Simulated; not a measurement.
Al2H4O2Cl2 at 9 levels of theory: results, times and hardware

Al2H4O2Cl2 (SMILES [OH][AlH][Cl].[OH][AlH][Cl]) has 10 atoms, and is taken here as neutral and with spin multiplicity 1. A run at the CCSD(T)/6-31G* level (114 basis functions) finished in 54 s, on 1 thread of an Intel Xeon at 2.5 GHz (Skylake/Cascade Lake). Every run below took under a minute.

Neighbour distances: Al–Cl 2.10 Å, Al–O 1.68 Å, Al–H 1.56 Å, O–H 0.96 Å. No bond of normal length joins AlH2OCl and AlH2OCl, which come within 2.61 Å. Single points, computed with an electronic-structure code. Settings: 6-31G* (114 functions). Hardware for each run: 1 thread of an Intel Xeon at 2.5 GHz (Skylake/Cascade Lake).

Method         Energy (hartree)  Correlation energy (hartree)  Wall time  Notes
PBE-D4         −1557.45211       –                             13 s
r²SCAN-D3(BJ)  −1558.08728       –                             13 s
HF             −1555.07223       –                             8.2 s
B3LYP          −1558.34514       –                             13 s
ωB97M-V        −1558.15227       –                             54 s
ωB97X          −1558.22034       –                             34 s
MP2            −1555.79518       −0.72295                      8.4 s      22 frozen orbitals
RPA@PBE        −1556.16385       −1.14643                      20 s       22 frozen orbitals
CCSD(T)        −1555.85751       −0.78528                      54 s       22 frozen orbitals

No ratio to PBE-D4 is drawn for the higher levels, because of different settings or possibly different loads on the hosts. MP2 gives 92 % of the correlation energy of CCSD(T). A busy host probably lengthened several of these runs.

The CCSD(T) run was launched with:
    dft run input.yaml --threads 1 --pin off --max-ram 2610MiB --events-out events.jsonl --progress --plain --runs-dir runs

Each time is the wall time of a single run on a host shared with other jobs, which makes it rough. The program was a development build of December 2026, and later builds may differ in speed. Unless noted, its times include a search for a lower state from other starts. The results hold for the settings shown, and need not be converged.
